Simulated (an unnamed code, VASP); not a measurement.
# RaB at 3 levels of theory: results, times and hardware

The system is a crystal of composition RaB. A run at the HSE06 level (2 atoms, 6×6×6 k mesh) finished in 24 min in VASP, with 1 MPI rank on an Intel Xeon.

Cell: 2 atoms, space group P-6m2, edges of 4.358, 4.358 and 3.793 Å, angles of 90°, 90° and 120°, 31.20 Å³ per atom. Single points with forces and stress, computed with VASP 6.6.1. Settings: no spin polarisation.

| Method | Basis | k mesh | Gap (eV) | Pressure (GPa) | Wall time | Hardware |
| --- | --- | --- | --- | --- | --- | --- |
| PBE | PAW (B, Ra_sv), 500 eV | 10×10×10 | none | 0.1 | 24 s | 1 MPI rank, Intel Xeon (Emerald Rapids) |
| r²SCAN | PAW (B, Ra_sv), 550 eV | 10×10×10 | none | 0.4 | 2.4 min | 1 MPI rank, Intel Xeon (Emerald Rapids) |
| HSE06 | PAW (B, Ra_sv), 420 eV | 6×6×6 | none | 0.0 | 24 min | 1 MPI rank, Intel Xeon |

No ratio to PBE is drawn for r²SCAN or HSE06, since the runs differ in hardware or settings. The times of r²SCAN and HSE06 include a first step with PBE, which took 30 s and 14 s.

Starting cell: 2 atoms, space group P-6m2, edges of 4.319, 4.319 and 3.862 Å, angles of 90°, 90° and 120°, 31.20 Å³ per atom. Relaxation at fixed volume, run with the unnamed code. Settings: plane waves to 600 eV with PAW; a 10×10×10 k mesh; no spin polarisation. r²SCAN result: no gap.

Each step of the HSE06 run was launched with `mpirun -np 1 vasp_std > vasp.out`.

Each time is the wall time of a single run on a shared host, where other jobs can slow it. The unnamed code was a development build of December 2026. Results belong to these settings; their convergence is not shown here.
